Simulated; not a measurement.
# The cost of calculations on Hf2Cu

The system is a crystal of composition Hf2Cu. A relaxation of cell and atoms at the r²SCAN level (3 atoms, 16×16×16 k mesh) finished in 9.0 min, on 1 thread of an Intel Xeon Platinum 8488C (Sapphire Rapids). Every run below took under ten minutes.

Starting cell: 3 atoms, space group I4/mmm, edges of 6.001 Å, angles of 149.4°, 149.4° and 43.9°, 18.64 Å³ per atom. Relaxations of cell and atoms, run with an electronic-structure code. Settings: no spin polarisation. Each run used 1 thread of an Intel Xeon Platinum 8488C (Sapphire Rapids).

| Method | Basis | k mesh | Relaxed volume (Å³/atom) | Gap (eV) | Wall time | Notes |
| --- | --- | --- | --- | --- | --- | --- |
| PBE | PAW, 420 eV | 8×8×8 | 18.88 | none | 32 s |  |
| r²SCAN | PAW, 500 eV | 16×16×16 | 18.53 | none | 9.0 min | also fields on a grid |

No ratio is drawn from the two times, since the runs differ in settings.

The r²SCAN run was launched with `dft run input.yaml --threads 1 --pin off --max-ram 3072MiB --backend cpu --events-out ev --progress --plain --runs-dir out`.

Times are wall-clock times, each measured once on a host shared with other jobs, which makes it rough. The times of the program are those of a development build of December 2026. Results belong to these settings; their convergence is not shown here.
